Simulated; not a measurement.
# How long does PBE0 take for B9N9?

B9N9 has 18 atoms, and is taken here as neutral and with spin multiplicity 3, which need not be its ground state. A run at the PBE0-D4/def2-SVP level (252 basis functions) finished in 13 s, on 4 threads of an AMD EPYC 9R45 (Zen 5). Every run below took under a minute.

Neighbour distances: B–N 1.45 to 1.51 Å, B–B 1.86 Å. Single points, run with an electronic-structure code. Settings: unrestricted. Hardware for each run: 4 threads of an AMD EPYC 9R45 (Zen 5).
- PBE-D4 (def2-SVP, 252 functions; no search from other starts; started from an earlier run): 13 s; energy −715.42648 hartree
- PBE0-D4 (def2-SVP, 252 functions; no search from other starts): 13 s; energy −715.44749 hartree
- ωB97 (STO-3G, 90 functions; also forces): 21 s; energy −707.51145 hartree, dipole 0.75 D

No ratio to PBE-D4/def2-SVP is drawn for PBE0-D4/def2-SVP or ωB97/STO-3G, since the runs differ in settings.

The PBE0-D4/def2-SVP run was launched with `dft run in.yaml --threads 4 --pin off --events-out ev --progress --plain --max-ram 6963MiB`.

Times are wall-clock times, each measured once on a shared host, where other jobs can slow it. The program was a development build of December 2026, and later builds may differ in speed. Unless noted, its times include a search for a lower state from other starts. Results belong to these settings; their convergence is not shown here.
